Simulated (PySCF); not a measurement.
# C6H13P2: results and run times by method

C6H13P2 (SMILES C#C[P+](C)(C)CCP) has 21 atoms, and is taken here with a charge of +1 and with spin multiplicity 1. An NMR calculation at the PBE0/pcSseg-1 level (215 basis functions) needed 40 s in PySCF, on 1 thread of an Arm Neoverse V2. Every run below took under a minute.

Neighbour distances: C–P 1.74 to 1.88 Å, C–C 1.21 to 1.53 Å, P–H 1.42 to 1.43 Å, C–H 1.08 to 1.10 Å. NMR calculations, run with PySCF 2.14.0 (with in-house routines). Settings: pcSseg-1 (215 functions); density fitting. Each one ran with 1 thread of an Arm Neoverse V2.
- PBE0 (continuum solvent, dichloromethane): 40 s; mean C shielding 142.2 ppm, mean H shielding 28.73 ppm, HOMO–LUMO gap 6.36 eV
- ωB97X-D: 50 s; mean C shielding 142.2 ppm, mean H shielding 28.93 ppm, HOMO–LUMO gap 9.52 eV

No cost ratio is given, since the runs differ in settings.

Times are wall-clock times, each measured once on a host shared with other jobs, which makes it rough. Results belong to these settings; their convergence is not shown here.
